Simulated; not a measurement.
# Sr27Zr19Ti8O81 at 2 levels of theory: results, times and hardware

The system is a periodic cell of composition Sr27Zr19Ti8O81. A run at the HSE06 level (135 atoms, 1×1×1 k mesh) took 3.4 min, on one NVIDIA H100 GPU and 4 threads of an AMD EPYC 7R13 (Zen 3).

Cell: 135 atoms, space group P1, edges of 12.120 Å, angles of 90°, 13.19 Å³ per atom. Single point with forces, populations and analysis of states, computed with an electronic-structure code. Settings: plane waves to 420 eV with PAW; a 1×1×1 k mesh; no spin polarisation. HSE06 took 3.4 min on one NVIDIA H100 GPU and 4 threads of an AMD EPYC 7R13 (Zen 3). Result: gap 4.13 eV, largest force 0.278 eV/Å.

Starting cell: 135 atoms, space group P1, edges of 12.168 Å, angles of 90°, 13.35 Å³ per atom. Relaxation of the atoms and part of the cell, computed with an electronic-structure code. Further output: populations. Settings: plane waves to 420 eV with PAW; a 1×1×1 shifted k mesh; no spin polarisation. PBEsol took 2.2 min on one NVIDIA H100 GPU and 4 threads of an AMD EPYC 7R13 (Zen 3). Result: relaxed volume 13.19 Å³/atom, gap 3.01 eV.

The HSE06 run was launched with `dft run in.yaml --threads 4 --pin off --max-ram 42750MiB --runs-dir r --events-out ev --progress --plain --backend cuda --devices 0, --max-vram 37GiB`.

Each time is the wall time of a single run on a shared host, where other jobs can slow it. Other jobs may have used the GPU too. The times of the program are those of a development build of December 2026. Gaps are read on the k mesh, which can miss the band edges. Results belong to these settings; their convergence is not shown here.
